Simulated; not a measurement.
# How long does HSE06 take for BeB63P64?

The system is a supercell of composition BeB63P64 with a charge of −1 per cell. A run at the HSE06 level (128 atoms, 1×1×1 shifted k mesh) needed 26 s, on one NVIDIA H100 GPU and 4 threads of an AMD EPYC 7R13 (Zen 3), building on an earlier run. Every run below took under a minute.

Cell: 128 atoms, edges of 12.864 Å, angles of 60°, 11.76 Å³ per atom. Single points with forces, computed with an electronic-structure code. Settings: no spin polarisation. Hardware for each run: one NVIDIA H100 GPU and 4 threads of an AMD EPYC 7R13 (Zen 3).
- PBE (plane waves to 420 eV with PAW (an earlier set); 2×2×2 shifted mesh; started from an earlier run; also populations and analysis of states): 11 s; gap 1.50 eV, largest force 0.079 eV/Å
- r²SCAN (plane waves to 500 eV with PAW (an earlier set); 2×2×2 shifted mesh): 6.0 s; gap 1.69 eV, largest force 0.076 eV/Å
- HSE06 (plane waves to 420 eV with PAW (an earlier set); 1×1×1 shifted mesh; started from an earlier run; also populations and analysis of states): 26 s; gap 2.28 eV, largest force 0.066 eV/Å

No ratio to PBE is drawn for r²SCAN or HSE06, since the runs differ in settings.

Each time is the wall time of a single run on a shared host, where other jobs can slow it. Other jobs may have used the GPU too. The program was a development build of December 2026, and later builds may differ in speed. Gaps lie between the cell's highest filled and lowest empty level on the k mesh. Results belong to these settings; their convergence is not shown here.
